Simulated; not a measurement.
# SiPH3: results and run times by method

SiPH3 has 5 atoms, and is taken here with a charge of +1 and with spin multiplicity 2. A run at the CCSDT(Q)/cc-pVDZ level (51 basis functions) needed 30 s, on 1 thread of an Arm Neoverse V1. Every run below took under a minute.

Neighbour distances: Si–P 2.06 Å, P–H 1.54 Å, Si–H 1.50 to 1.77 Å. Single points, run with an electronic-structure code. Settings: cc-pVDZ (51 functions); unrestricted. Each one ran with 1 thread of an Arm Neoverse V1.

| Method | Energy (hartree) | Correlation energy (hartree) | Wall time | Notes |
| --- | --- | --- | --- | --- |
| BLYP | −632.25984 | – | 1.3 s |  |
| PBE | −631.95440 | – | 1.2 s |  |
| r²SCAN | −632.21071 | – | 3.9 s | also forces |
| HF | −631.07640 | – | 0.45 s |  |
| B3LYP | −632.30596 | – | 1.8 s |  |
| HSE06 | −632.00034 | – | 2.4 s |  |
| PBE0 | −632.01393 | – | 2.4 s | also forces |
| B2PLYP | −632.00407 | – | 2.0 s | 10 frozen orbitals |
| MP2 | −631.27278 | −0.19638 | 0.48 s | no frozen orbitals |
| RPA@PBE | −631.42549 | −0.37307 | 1.8 s | 10 frozen orbitals |
| CCSD(T) | −631.30598 | −0.22958 | 4.5 s | 10 frozen orbitals; also forces |
| CCSDT(Q) | −631.30769 | −0.23129 | 30 s | 10 frozen orbitals |

No ratio to PBE is drawn for the higher levels, because of different settings or searches for a lower state. CCSDT(Q) lies 1.71 millihartree below CCSD(T).

The CCSDT(Q) run was launched with `dft run in.yaml --threads 1 --pin off --events-out ev --progress --plain --max-ram 2393MiB`.

Times are wall-clock times, each measured once on a host shared with other jobs, which makes it rough. The times of the program are those of a development build of December 2026. Unless noted, its times include a search for a lower state from other starts. The results hold for the settings shown, and need not be converged.
